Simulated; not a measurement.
# What HF and r²SCAN cost for C2H4LiO2

C2H4LiO2 (SMILES [O]1[CH2]2->[Li]13<-[CH2]2[O]3) has 9 atoms, and is taken here as neutral and with spin multiplicity 2. A run at the r²SCAN-D4/def2-SVP level (85 basis functions) finished in 2.7 s, on 2 threads of an Arm Neoverse V1.

Neighbour distances include: C–O 1.30 Å, C–C 1.71 Å, Li–O 1.75 Å, Li–C 2.45 Å. Single points, run with an electronic-structure code. Settings: unrestricted. Hardware for each run: 2 threads of an Arm Neoverse V1.

| Method | Basis | Energy (hartree) | Wall time | Notes |
| --- | --- | --- | --- | --- |
| r²SCAN-D4 | def2-SVP (85 functions) | −236.27257 | 2.7 s | no search from other starts |
| HF | STO-3G (29 functions) | −232.14202 | 0.44 s |  |

No cost ratio is given, since the runs differ in settings.

The r²SCAN-D4/def2-SVP run was launched with `dft run input.yaml --threads 2 --pin off --max-ram 4350MiB --events-out events.jsonl --progress --plain --runs-dir runs`.

Each time is the wall time of a single run on a shared host, where other jobs can slow it. The times of the program are those of a development build of December 2026. Unless noted, its times include a search for a lower state from other starts. Results belong to these settings; their convergence is not shown here.
